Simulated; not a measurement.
The cost of calculations on CH7FOSn

CH7FOSn has 11 atoms, and is taken here as neutral and with spin multiplicity 1. A run at the CCSD(T)/def2-TZVPP level (241 basis functions) finished in 2.1 min, on 8 threads of an Arm Neoverse V1. Every run below took under five minutes.

Neighbour distances include: Sn–O 1.99 Å, C–O 1.41 Å, Sn–H 1.69 to 1.70 Å, F–H 0.96 Å. No bond of normal length joins CH6OSn and HF, which come within 1.56 Å. The geometry need not be a minimum. Single points, computed with an electronic-structure code. Settings: core potential. Hardware for each run: 8 threads of an Arm Neoverse V1.

Method     Basis                       Energy (hartree)  Correlation energy (hartree)  HOMO–LUMO gap (eV)  Wall time  Notes
LDA        def2-TZVPP (241 functions)  −429.83537        –                             –                   0.75 s
PBE-D4     def2-TZVPP (241 functions)  −431.52943        –                             –                   1.1 s
B97M-V     def2-TZVPP (241 functions)  −431.71172        –                             –                   5.5 s
r²SCAN-D4  def2-TZVPP (241 functions)  −431.74295        –                             –                   2.2 s
B3LYP-D4   def2-TZVPP (241 functions)  −431.86324        –                             –                   1.4 s
PBE0-D4    def2-TZVPP (241 functions)  −431.54800        –                             7.46                1.5 s
ωB97M-V    def2-TZVPP (241 functions)  −431.63122        –                             –                   4.4 s
B2PLYP     def2-TZVPP (241 functions)  −431.41420        –                             –                   2.9 s      7 frozen orbitals
MP2        def2-QZVPP (463 functions)  −430.98892        −1.30116                      –                   11 s       7 frozen orbitals
RPA@PBE    def2-TZVPP (241 functions)  −431.21194        −1.59708                      –                   3.9 s      7 frozen orbitals
CCSD(T)    def2-TZVPP (241 functions)  −430.76362        −1.08857                      –                   2.1 min    7 frozen orbitals

At the same numerical settings on the same kind of machine, B2PLYP/def2-TZVPP took about 2.6 times as long as PBE-D4/def2-TZVPP, RPA@PBE/def2-TZVPP about 3.6 times and CCSD(T)/def2-TZVPP about 120 times. No ratio to PBE-D4/def2-TZVPP is drawn for MP2/def2-QZVPP, since the runs differ in settings.

The CCSD(T)/def2-TZVPP run was launched with:
    dft run in.yaml --threads 8 --pin off --events-out ev --progress --plain --max-ram 19148MiB

Each time is the wall time of a single run on a shared host, where other jobs can slow it. The program was a development build of December 2026, and later builds may differ in speed. Unless noted, its times include a search for a lower state from other starts. Results belong to these settings; their convergence is not shown here.
